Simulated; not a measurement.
# CBrOSi: results and run times by method

CBrOSi (SMILES O=C=[Si]Br) has 4 atoms, and is taken here as neutral and with spin multiplicity 2. A run at the CCSD(T)/def2-SVP level (78 basis functions) finished in 8.7 s, on 1 thread of an Intel Xeon 6975P-C (Granite Rapids). Every run below took under ten seconds.

Neighbour distances: Si–Br 2.32 Å, Si–C 1.90 Å, C–O 1.15 Å. Single points, run with an electronic-structure code. Settings: unrestricted. Hardware for each run: 1 thread of an Intel Xeon 6975P-C (Granite Rapids).
- PBE0 (def2-TZVPD, 177 functions; also forces): 9.0 s; energy −2976.47508 hartree, dipole 1.26 D
- MP2 (def2-TZVPP, 152 functions; 16 frozen orbitals): 4.2 s; energy −2974.85739 hartree, correlation energy −0.72957 hartree
- CCSD(T) (def2-SVP, 78 functions; 16 frozen orbitals): 8.7 s; energy −2974.20705 hartree, correlation energy −0.63762 hartree

No ratio to PBE0/def2-TZVPD is drawn for MP2/def2-TZVPP or CCSD(T)/def2-SVP, since the runs differ in settings.

Another geometry was used too. Neighbour distances: Si–Br 2.25 Å, Si–C 1.81 Å, C–O 1.17 Å. Single point, computed with an electronic-structure code. Settings: def2-SVP (78 functions); unrestricted; no search from other starts. r²SCAN-D4 took 2.0 s on 1 thread of an Intel Xeon 6975P-C (Granite Rapids). Result: energy −2976.37436 hartree.

The CCSD(T)/def2-SVP run was launched with `dft run input.yaml --threads 1 --pin off --max-ram 2610MiB --events-out events.jsonl --progress --plain --runs-dir runs`.

Each time is the wall time of a single run on a host shared with other jobs, which makes it rough. The times of the program are those of a development build of December 2026. Unless noted, its times include a search for a lower state from other starts. The results hold for the settings shown, and need not be converged.
